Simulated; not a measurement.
# MgS3 at 2 levels of theory: results, times and hardware

The system is a crystal of composition MgS3. A run at the r²SCAN level (4 atoms, 6×10×10 k mesh) finished in 76 s, on 1 thread of an Intel Xeon at 2.5 GHz (Skylake/Cascade Lake). Every run below took under five minutes.

Starting cell: 4 atoms, space group Amm2, edges of 6.477, 3.822 and 3.822 Å, angles of 63.4°, 90° and 90°, 21.16 Å³ per atom. Relaxation of cell and atoms, computed with an electronic-structure code. Settings: plane waves to 420 eV with PAW; a 6×10×10 k mesh; no spin polarisation. PBE took 3.2 min on 1 thread of an Intel Xeon at 2.5 GHz (Skylake/Cascade Lake). Result: relaxed volume 21.16 Å³/atom, no gap.

Another cell: 4 atoms, space group Amm2, edges of 6.466, 3.824 and 3.824 Å, angles of 63.5°, 90° and 90°, 21.16 Å³ per atom. Single point with forces and stress, computed with an electronic-structure code. Settings: plane waves to 500 eV with PAW; a 6×10×10 k mesh; no spin polarisation. r²SCAN took 76 s on 1 thread of an Intel Xeon at 2.5 GHz (Skylake/Cascade Lake). Result: no gap, pressure −1.4 GPa, largest force 0.209 eV/Å.

The r²SCAN run was launched with `dft run input.yaml --threads 1 --pin off --max-ram 2560MiB --backend cpu --events-out ev --progress --plain --runs-dir out`.

Times are wall-clock times, each measured once on a shared host, where other jobs can slow it. The program was a development build of December 2026, and later builds may differ in speed. Results belong to these settings; their convergence is not shown here.
